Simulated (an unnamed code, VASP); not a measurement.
# How long does HSE06 take for HgO?

The system is a crystal of composition HgO. A run at the HSE06 level (2 atoms, 6×6×6 k mesh) needed 32 s in the unnamed code, on 2 threads of an Arm Neoverse V1.

Cell: 2 atoms, space group F-43m, edges of 3.689 Å, angles of 60°, 17.76 Å³ per atom. Single points with forces and stress, computed with the unnamed code. Settings: no spin polarisation.

| Method | Basis | k mesh | Gap (eV) | Pressure (GPa) | Wall time | Hardware | Notes |
| --- | --- | --- | --- | --- | --- | --- | --- |
| PBE | PAW, 420 eV | 6×6×6 | none | 3.9 | 0.45 s | 4 threads, Arm Neoverse V2 |  |
| r²SCAN | PAW, 500 eV | 8×8×8 | none | 0.0 | 2.8 s | 2 threads, Arm Neoverse V1 | also bands on a path |
| HSE06 | PAW, 420 eV | 6×6×6 | none | −0.4 | 32 s | 2 threads, Arm Neoverse V1 | also bands on a path and fields on a grid |
| PBE0 | PAW, 420 eV | 6×6×6 | none | −0.5 | 17 s | 2 threads, Arm Neoverse V1 |  |

No ratio to PBE is drawn for r²SCAN, HSE06 or PBE0, since the runs differ in hardware or settings.

The cell is the same as above. Single points, run with VASP 6.6.1. Settings: plane waves to 520 eV with PAW (Hg, O); no spin polarisation.

| Method | k mesh | Gap (eV) | Pressure (GPa) |
| --- | --- | --- | --- |
| PBE | 6×6×6 | none | 4.8 |
| r²SCAN | 6×6×6 | none | 1.3 |
| HSE06 | 4×4×4 | 0.12 | 0.7 |

The starting cell is the same as above. Relaxation of cell and atoms, run with the unnamed code. Settings: plane waves to 420 eV with PAW; a 6×6×6 k mesh; no spin polarisation. HSE06 took 51 s on 2 threads of an Arm Neoverse V1. Result: relaxed volume 17.68 Å³/atom, no gap.

Starting cell: 2 atoms, space group F-43m, edges of 3.743 Å, angles of 60°, 18.53 Å³ per atom. Relaxations of cell and atoms, computed with the unnamed code. Settings: an 8×8×8 k mesh; no spin polarisation. Hardware for each run: 2 threads of an Arm Neoverse V1.

| Method | Basis | Relaxed volume (Å³/atom) | Gap (eV) | Wall time |
| --- | --- | --- | --- | --- |
| PBEsol | PAW, 420 eV | 17.54 | none | 5.8 s |
| r²SCAN | PAW, 500 eV | 17.76 | none | 10 s |

No cost ratio is given, since the runs differ in settings.

The HSE06 (unnamed code, single point) run was launched with `dft run input.yaml --threads 2 --pin off --max-ram 2211MiB --backend cpu --events-out ev --progress --plain --runs-dir out`.

Times are wall-clock times, each measured once on a host shared with other jobs, which makes it rough. The times of the unnamed code are those of a development build of December 2026. Gaps are read on the k mesh, which can miss the band edges. The results hold for the settings shown, and need not be converged.
